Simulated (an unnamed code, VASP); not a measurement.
How long does r²SCAN take for Hf2PbSb4?

The system is a crystal of composition Hf2PbSb4. A relaxation of cell and atoms at the r²SCAN+rVV10 level (7 atoms, 8×8×8 k mesh) took 3.3 min in the unnamed code, on 4 threads of an Arm Neoverse V1.

Starting cell: 7 atoms, space group R-3m, edges of 14.454 Å, angles of 15.4°, 26.46 Å³ per atom. Relaxation of cell and atoms, run with the unnamed code. Settings: plane waves to 500 eV with PAW; an 8×8×8 k mesh; no spin polarisation. r²SCAN+rVV10 took 3.3 min on 4 threads of an Arm Neoverse V1. Result: relaxed volume 27.60 Å³/atom, no gap.

The cell is the same as at the start above. Single point with forces and stress, computed with VASP 6.6.1. Settings: plane waves to 500 eV with PAW (Hf_pv, Pb_d, Sb); a 6×6×6 k mesh; no spin polarisation; PBEsol. Result: no gap, pressure −0.1 GPa, largest force 0.007 eV/Å.

A busy host probably lengthened the run of PBEsol.

The r²SCAN+rVV10 run was launched with:
    dft run input.yaml --threads 4 --pin off --max-ram 4608MiB --backend cpu --events-out ev --progress --plain --runs-dir out

Each time is the wall time of a single run on a host shared with other jobs, which makes it rough. The unnamed code was a development build of December 2026, and later builds may differ in speed. The results hold for the settings shown, and need not be converged.
